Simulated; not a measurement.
# How long does PBE0 take for CH9NOSi2?

CH9NOSi2 (SMILES C[SiH](O)N[SiH3]) has 14 atoms, and is taken here as neutral and with spin multiplicity 3, which need not be its ground state. A run at the PBE0/def2-SVPD level (183 basis functions) took 7.2 s, on 2 threads of an Intel Xeon 6975P-C (Granite Rapids). Every run below took under ten seconds.

Neighbour distances include: Si–O 1.67 Å, Si–N 1.74 to 1.75 Å, Si–C 1.86 Å, Si–H 1.49 to 1.50 Å. Single point, run with an electronic-structure code. Settings: def2-SVPD (183 functions); unrestricted. PBE0 took 7.2 s on 2 threads of an Intel Xeon 6975P-C (Granite Rapids). Result: energy −751.62961 hartree.

Another geometry was used too. Neighbour distances include: Si–O 1.62 Å, Si–N 1.73 to 1.74 Å, Si–C 1.89 Å, Si–H 1.46 to 1.47 Å. Single point, computed with an electronic-structure code. Settings: def2-SVP (123 functions); unrestricted; no search from other starts. r²SCAN-D4 took 2.4 s on 2 threads of an Intel Xeon 6975P-C (Granite Rapids). Result: energy −751.89360 hartree.

The PBE0/def2-SVPD run was launched with `dft run input.yaml --threads 2 --pin off --max-ram 5220MiB --events-out events.jsonl --progress --plain --runs-dir runs`.

Each time is the wall time of a single run on a host shared with other jobs, which makes it rough. The times of the program are those of a development build of December 2026. Unless noted, its times include a search for a lower state from other starts. Results belong to these settings; their convergence is not shown here.
